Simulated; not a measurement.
How long does r²SCAN take for Be3Ti?

The system is a crystal of composition Be3Ti. A relaxation of cell and atoms at the r²SCAN level (4 atoms, 6×6×6 k mesh) finished in 11 s, on 1 thread of an Arm Neoverse V2. Every run below took under a minute.

Starting cell: 4 atoms, space group Pm-3m, edges of 3.437 Å, angles of 90°, 10.15 Å³ per atom. Relaxations of cell and atoms, run with an electronic-structure code. Settings: a 6×6×6 k mesh; no spin polarisation. Hardware for each run: 1 thread of an Arm Neoverse V2.

Method  Basis        Relaxed volume (Å³/atom)  Gap (eV)  Wall time
PBE     PAW, 420 eV  10.75                     none      3.1 s
r²SCAN  PAW, 500 eV  10.73                     none      11 s

No cost ratio is given, since the runs differ in settings.

The r²SCAN run was launched with:
    dft run input.yaml --threads 1 --pin off --max-ram 3072MiB --backend cpu --events-out ev --progress --plain --runs-dir out

Each time is the wall time of a single run on a host shared with other jobs, which makes it rough. The program was a development build of December 2026, and later builds may differ in speed. Results belong to these settings; their convergence is not shown here.
